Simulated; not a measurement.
LaCoO3: results and run times by method

The system is a crystal of composition LaCoO3. A run at the HSE06 level (5 atoms, 4×4×4 k mesh) finished in 27 s, on 4 threads of an Arm Neoverse N1.

Cell: 5 atoms, space group Pm-3m, edges of 3.790 Å, angles of 90°, 10.88 Å³ per atom. Single points with forces and stress, computed with an electronic-structure code. Settings: no spin polarisation.

Method  Basis        k mesh  Gap (eV)  Pressure (GPa)  Wall time  Hardware                                        Notes
PBE     PAW, 420 eV  6×6×6   none      4.2             0.72 s     4 threads, Intel Xeon 6975P-C (Granite Rapids)  also bands on a path
r²SCAN  PAW, 500 eV  6×6×6   0.13      0.0             1.1 s      4 threads, Intel Xeon 6975P-C (Granite Rapids)  also bands on a path
HSE06   PAW, 420 eV  4×4×4   2.39      −2.5            27 s       4 threads, Arm Neoverse N1

No ratio to PBE is drawn for r²SCAN or HSE06, since the runs differ in hardware or settings.

Starting cell: 5 atoms, space group Pm-3m, edges of 3.816 Å, angles of 90°, 11.11 Å³ per atom. Relaxation of cell and atoms, run with an electronic-structure code. Settings: plane waves to 500 eV with PAW; a 6×6×6 k mesh; no spin polarisation. r²SCAN took 3.0 s on 4 threads of an Intel Xeon 6975P-C (Granite Rapids). Result: relaxed volume 10.88 Å³/atom, gap 0.13 eV.

The HSE06 run was launched with:
    dft run input.yaml --threads 4 --pin off --max-ram 4608MiB --backend cpu --events-out ev --progress --plain --runs-dir out

Each time is the wall time of a single run on a host shared with other jobs, which makes it rough. The program was a development build of December 2026, and later builds may differ in speed. Gaps are read on the k mesh, which can miss the band edges. Results belong to these settings; their convergence is not shown here.
